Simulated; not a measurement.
# Timings for CH4Si2: HF and r²SCAN

CH4Si2 (SMILES [CH]=[SiH][SiH2-]) has 7 atoms, and is taken here with a charge of −1 and with spin multiplicity 2. A run at the r²SCAN-D4/def2-SVPD level (100 basis functions) needed 3.3 s, on 2 threads of an Arm Neoverse V2.

Neighbour distances: Si–Si 2.25 Å, Si–C 1.74 Å, Si–H 1.51 to 1.53 Å, C–H 1.10 Å. Single points, run with an electronic-structure code. Settings: unrestricted. Each one ran with 2 threads of an Arm Neoverse V2.

| Method | Basis | Energy (hartree) | Wall time | Notes |
| --- | --- | --- | --- | --- |
| r²SCAN-D4 | def2-SVPD (100 functions) | −619.10034 | 3.3 s | no search from other starts |
| HF | STO-3G (27 functions) | −610.58967 | 0.30 s |  |

No cost ratio is given, since the runs differ in settings. ⟨S²⟩ of the unrestricted determinant reaches 1.44, against 0.75 for a pure spin state.

The r²SCAN-D4/def2-SVPD run was launched with `dft run input.yaml --threads 2 --pin off --max-ram 4350MiB --events-out events.jsonl --progress --plain --runs-dir runs`.

Each time is the wall time of a single run on a host shared with other jobs, which makes it rough. The program was a development build of December 2026, and later builds may differ in speed. Unless noted, its times include a search for a lower state from other starts. Results belong to these settings; their convergence is not shown here.
